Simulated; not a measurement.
# How long does CCSD(T) take for SiN2H4O?

SiN2H4O has 8 atoms, and is taken here as neutral and with spin multiplicity 1. A run at the CCSD(T)/def2-TZVPP level (191 basis functions) finished in 27 s, on 4 threads of an Arm Neoverse V1. Every run below took under a minute.

Neighbour distances: Si–O 1.52 Å, Si–N 1.68 Å, N–H 1.00 to 1.01 Å. The geometry need not be a minimum. Single points, run with an electronic-structure code. Each run used 4 threads of an Arm Neoverse V1.

| Method | Basis | Energy (hartree) | Correlation energy (hartree) | HOMO–LUMO gap (eV) | Wall time | Notes |
| --- | --- | --- | --- | --- | --- | --- |
| BLYP-D4 | def2-TZVPP (191 functions) | −476.78691 | – | – | 1.1 s |  |
| PBE-D4 | def2-TZVPP (191 functions) | −476.46239 | – | – | 1.0 s |  |
| B97M-V | def2-TZVPP (191 functions) | −476.70103 | – | – | 3.7 s |  |
| r²SCAN-D4 | def2-TZVPP (191 functions) | −476.69712 | – | – | 2.0 s |  |
| B3LYP-D4 | def2-TZVPP (191 functions) | −476.84967 | – | – | 1.4 s |  |
| PBE0-D4 | def2-TZVPP (191 functions) | −476.49011 | – | 7.47 | 1.4 s |  |
| ωB97M-V | def2-TZVPP (191 functions) | −476.73902 | – | – | 4.1 s |  |
| PBE-QIDH | def2-TZVPP (191 functions) | −476.37811 | – | – | 2.4 s | 8 frozen orbitals |
| MP2 | def2-QZVPP (361 functions) | −476.06646 | −0.83289 | – | 7.5 s | 8 frozen orbitals |
| RPA@PBE | def2-TZVPP (191 functions) | −476.37374 | −1.20864 | – | 3.2 s | 8 frozen orbitals |
| CCSD(T) | def2-TZVPP (191 functions) | −476.03380 | −0.81927 | – | 27 s | 8 frozen orbitals |

With matching settings and hardware, PBE-QIDH/def2-TZVPP took about 2.4 times as long as PBE-D4/def2-TZVPP, RPA@PBE/def2-TZVPP about 3.2 times and CCSD(T)/def2-TZVPP about 27 times. No ratio to PBE-D4/def2-TZVPP is drawn for MP2/def2-QZVPP, since the runs differ in settings.

The CCSD(T)/def2-TZVPP run was launched with `dft run in.yaml --threads 4 --pin off --events-out ev --progress --plain --max-ram 9574MiB`.

Each time is the wall time of a single run on a shared host, where other jobs can slow it. The program was a development build of December 2026, and later builds may differ in speed. Unless noted, its times include a search for a lower state from other starts. The results hold for the settings shown, and need not be converged.
